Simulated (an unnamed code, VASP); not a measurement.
# What r²SCAN cost for Ti6Ta6

The system is an interface cell of composition Ti6Ta6. A relaxation of the atoms and part of the cell at the r²SCAN level (12 atoms, 11×11×2 k mesh) needed 5.8 min in the unnamed code, on 2 threads of an Intel Xeon 6975P-C (Granite Rapids).

Cell: 12 atoms, edges of 3.281, 3.281 and 33.744 Å, angles of 125.7°, 54.3° and 90°. Single point with forces, stress and fields on a grid, computed with VASP 6.6.1. Settings: plane waves to 400 eV with PAW (Ta_pv, Ti_sv); an 11×11×2 k mesh; no spin polarisation; symmetry off; PBEsol. Result: no gap, largest force 0.008 eV/Å.

A busy host probably lengthened the run of PBEsol.

Another structure of this composition, at the start: 12 atoms, edges of 3.252, 3.252 and 33.992 Å, angles of 125°, 55° and 90°. Relaxation of the atoms and part of the cell, computed with the unnamed code. Further output: populations and fields on a grid. Settings: plane waves to 500 eV with PAW; an 11×11×2 k mesh; no spin polarisation. r²SCAN took 5.8 min on 2 threads of an Intel Xeon 6975P-C (Granite Rapids). Result: no gap.

The r²SCAN run was launched with `dft run input.yaml --threads 2 --pin off --max-ram 5120MiB --backend cpu --events-out ev --progress --plain --runs-dir out`.

Times are wall-clock times, each measured once on a shared host, where other jobs can slow it. The times of the unnamed code are those of a development build of December 2026. Results belong to these settings; their convergence is not shown here.
